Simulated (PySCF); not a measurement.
# Timings for C6H9NSi: revPBE and PBE0

C6H9NSi (SMILES C[SiH2]c1ccccn1) has 17 atoms, and is taken here as neutral and with spin multiplicity 1. A TDDFT calculation at the PBE0/def2-SVPD level (236 basis functions) finished in 81 s in PySCF, on 1 thread of an Arm Neoverse N1. Every run below took under five minutes.

Neighbour distances include: Si–C 1.89 to 1.90 Å, C–N 1.32 to 1.33 Å, C–C 1.38 to 1.39 Å, Si–H 1.47 Å. TDDFT calculations with polarisability, computed with PySCF 2.14.0 (with in-house routines). Settings: density fitting. Hardware for each run: 1 thread of an Arm Neoverse N1.
- revPBE (6-31G*, 134 functions; 3 singlets): 38 s; lowest singlet excitation 4.07 eV, HOMO–LUMO gap 3.85 eV
- PBE0 (def2-SVPD, 236 functions; 6 singlets and 2 triplets; also fields on a grid): 81 s; lowest singlet excitation 4.48 eV, HOMO–LUMO gap 6.13 eV

No ratio is drawn from the two times, since the runs differ in settings.

Each time is the wall time of a single run on a host shared with other jobs, which makes it rough. The results hold for the settings shown, and need not be converged.
